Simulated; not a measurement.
# Timings for PdP2Cl2F6: PBE, MP2 and more

PdP2Cl2F6 has 11 atoms, and is taken here as neutral and with spin multiplicity 1. A run at the MP2/def2-SVP level (187 basis functions) needed 7.5 s, on 6 threads of an Intel Xeon at 2.5 GHz, building on an earlier run.

Neighbour distances: Pd–Cl 2.31 Å, Pd–P 2.24 Å, P–F 1.57 Å. Single points, run with an electronic-structure code. Settings: core potential. Each run used 6 threads of an Intel Xeon at 2.5 GHz.

| Method | Basis | Energy (hartree) | Correlation energy (hartree) | HOMO–LUMO gap (eV) | Wall time | Notes |
| --- | --- | --- | --- | --- | --- | --- |
| PBE-D4 | def2-TZVP (374 functions) | −2329.55956 | – | 2.11 | 12 s | no search from other starts; started from an earlier run; also forces |
| revPBE-D4 | def2-TZVP (374 functions) | −2330.34491 | – | 2.13 | 8.0 s | no search from other starts; started from an earlier run |
| r²SCAN-D4 | def2-TZVP (374 functions) | −2330.47247 | – | 2.43 | 17 s | no search from other starts; started from an earlier run |
| PBE0-D4 | def2-TZVP (374 functions) | −2329.62705 | – | 4.38 | 22 s | no search from other starts; started from an earlier run |
| r²SCAN0-D4 | def2-TZVP (374 functions) | −2330.30571 | – | 4.60 | 25 s | no search from other starts; started from an earlier run |
| PBE0-DH | def2-mTZVP (235 functions) | −2329.27784 | – | – | 15 s | 26 frozen orbitals |
| MP2 | def2-SVP (187 functions) | −2325.38115 | −2.02548 | – | 7.5 s | 26 frozen orbitals; no search from other starts; started from an earlier run |

No ratio to PBE-D4/def2-TZVP is drawn for the higher levels, since the runs differ in settings.

The MP2/def2-SVP run was launched with `dft run in.yaml --threads 6 --pin off --events-out ev --progress --plain --max-ram 7833MiB`.

Times are wall-clock times, each measured once on a shared host, where other jobs can slow it. The program was a development build of December 2026, and later builds may differ in speed. Unless noted, its times include a search for a lower state from other starts. The results hold for the settings shown, and need not be converged.
